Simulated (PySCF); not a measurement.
# C5H7NO at 2 levels of theory: results, times and hardware

C5H7NO (SMILES CCC#CC(N)=O) has 14 atoms, and is taken here as neutral and with spin multiplicity 1. A TDDFT calculation at the PBE0/def2-SVPD level (199 basis functions) needed 39 s in PySCF, on 1 thread of an Arm Neoverse N1. Every run below took under a minute.

Neighbour distances include: C–O 1.21 Å, C–N 1.36 Å, C–C 1.20 to 1.53 Å, N–H 1.00 to 1.01 Å. TDDFT calculations with polarisability, run with PySCF 2.14.0 (with in-house routines). Settings: density fitting. Each run used 1 thread of an Arm Neoverse N1.
- KT3 (6-311+G(2d,p), 231 functions; 6 singlets and 5 triplets; continuum solvent, tetrahydrofuran): 42 s; lowest singlet excitation 4.76 eV, HOMO–LUMO gap 4.69 eV
- PBE0 (def2-SVPD, 199 functions; 6 singlets and 2 triplets): 39 s; lowest singlet excitation 4.90 eV, HOMO–LUMO gap 6.85 eV

No cost ratio is given, since the runs differ in settings.

Times are wall-clock times, each measured once on a shared host, where other jobs can slow it. Results belong to these settings; their convergence is not shown here.
